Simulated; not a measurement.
BSiH4S: results and run times by method

BSiH4S (SMILES [BH2-]1[SiH+][SH+]1) has 7 atoms, and is taken here with a charge of +1 and with spin multiplicity 1. A run at the r²SCAN-D4/def2-SVP level (70 basis functions) took 3.9 s, on 1 thread of an Intel Xeon at 2.5 GHz (Skylake/Cascade Lake). Every run below took under ten seconds.

Neighbour distances include: Si–S 2.27 Å, B–S 2.09 Å, B–Si 1.92 Å, S–H 1.34 Å. Single points, computed with an electronic-structure code. Each one ran with 1 thread of an Intel Xeon at 2.5 GHz (Skylake/Cascade Lake).

Method     Basis                    Energy (hartree)  HOMO–LUMO gap (eV)  Wall time  Notes
r²SCAN-D4  def2-SVP (70 functions)  −714.28294        3.16                3.9 s      no search from other starts
HF         STO-3G (27 functions)    −705.23302        –                   0.55 s

No ratio is drawn from the two times, since the runs differ in settings.

The r²SCAN-D4/def2-SVP run was launched with:
    dft run input.yaml --threads 1 --pin off --max-ram 2610MiB --events-out events.jsonl --progress --plain --runs-dir runs

Times are wall-clock times, each measured once on a shared host, where other jobs can slow it. The times of the program are those of a development build of December 2026. Unless noted, its times include a search for a lower state from other starts. The results hold for the settings shown, and need not be converged.
